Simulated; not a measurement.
# What PBE and CCSD(T) cost for C2H8OSi

C2H8OSi has 12 atoms, and is taken here as neutral and with spin multiplicity 1. A run at the CCSD(T)/def2-TZVPP level (247 basis functions) needed 2.1 min, on 4 threads of an Arm Neoverse V1. Every run below took under five minutes.

Neighbour distances: Si–O 1.64 Å, C–C 1.40 Å, Si–H 1.49 to 1.50 Å, C–H 1.08 Å. No bond of normal length joins SiH3O, C2H4 and H, which come within 1.32 Å. The geometry comes from a search for a transition state. Single points, run with an electronic-structure code. Each run used 4 threads of an Arm Neoverse V1.

| Method | Basis | Energy (hartree) | Correlation energy (hartree) | HOMO–LUMO gap (eV) | Wall time | Notes |
| --- | --- | --- | --- | --- | --- | --- |
| BLYP-D4 | def2-TZVPP (247 functions) | −445.69304 | – | – | 1.9 s |  |
| PBE-D4 | def2-TZVPP (247 functions) | −445.39766 | – | – | 2.0 s |  |
| B97M-V | def2-TZVPP (247 functions) | −445.63788 | – | – | 9.0 s |  |
| r²SCAN-D4 | def2-TZVPP (247 functions) | −445.62326 | – | – | 3.9 s |  |
| HF | STO-3G (32 functions) | −438.70269 | – | – | 0.10 s |  |
| B3LYP-D4 | def2-TZVPP (247 functions) | −445.78054 | – | – | 2.3 s |  |
| PBE0-D4 | def2-TZVPP (247 functions) | −445.43222 | – | 5.94 | 2.6 s |  |
| ωB97M-V | def2-TZVPP (247 functions) | −445.62988 | – | – | 8.0 s |  |
| B2PLYP | def2-TZVPP (247 functions) | −445.48559 | – | – | 5.0 s | 8 frozen orbitals |
| MP2 | def2-QZVPP (481 functions) | −444.97370 | −0.79396 | – | 21 s | 8 frozen orbitals |
| RPA@PBE | def2-TZVPP (247 functions) | −445.36386 | −1.26106 | – | 5.5 s | 8 frozen orbitals |
| CCSD(T) | def2-TZVPP (247 functions) | −444.97784 | −0.81505 | – | 2.1 min | 8 frozen orbitals |

On like hardware and at like settings, B2PLYP/def2-TZVPP took about 2.6 times as long as PBE-D4/def2-TZVPP, RPA@PBE/def2-TZVPP about 2.8 times and CCSD(T)/def2-TZVPP about 65 times. No ratio to PBE-D4/def2-TZVPP is drawn for MP2/def2-QZVPP, since the runs differ in settings.

The CCSD(T)/def2-TZVPP run was launched with `dft run in.yaml --threads 4 --pin off --events-out ev --progress --plain --max-ram 9574MiB`.

Each time is the wall time of a single run on a shared host, where other jobs can slow it. The times of the program are those of a development build of December 2026. Unless noted, its times include a search for a lower state from other starts. The results hold for the settings shown, and need not be converged.
